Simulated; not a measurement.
# Timings for CH2SSiSn: MP2 and CCSD(T)

CH2SSiSn has 6 atoms, and is taken here as neutral and with spin multiplicity 1. A run at the CCSD(T)/def2-SVP level (86 basis functions) finished in 15 s, on 1 thread of an Intel Xeon at 2.5 GHz (Skylake/Cascade Lake). Every run below took under a minute.

Neighbour distances include: Sn–S 2.67 Å, Sn–Si 3.08 Å, Sn–C 2.08 Å, Si–S 2.39 Å. Single points, computed with an electronic-structure code. Settings: core potential. Each run used 1 thread of an Intel Xeon at 2.5 GHz (Skylake/Cascade Lake).
- MP2 (def2-TZVPP, 193 functions; 15 frozen orbitals): 24 s; energy −939.60946 hartree, correlation energy −0.75663 hartree
- CCSD(T) (def2-SVP, 86 functions; 15 frozen orbitals): 15 s; energy −939.06605 hartree, correlation energy −0.50413 hartree

No ratio is drawn from the two times, since the runs differ in settings.

The CCSD(T)/def2-SVP run was launched with `dft run input.yaml --threads 1 --pin off --max-ram 2610MiB --events-out events.jsonl --progress --plain --runs-dir runs`.

Times are wall-clock times, each measured once on a host shared with other jobs, which makes it rough. The times of the program are those of a development build of December 2026. Unless noted, its times include a search for a lower state from other starts. The results hold for the settings shown, and need not be converged.
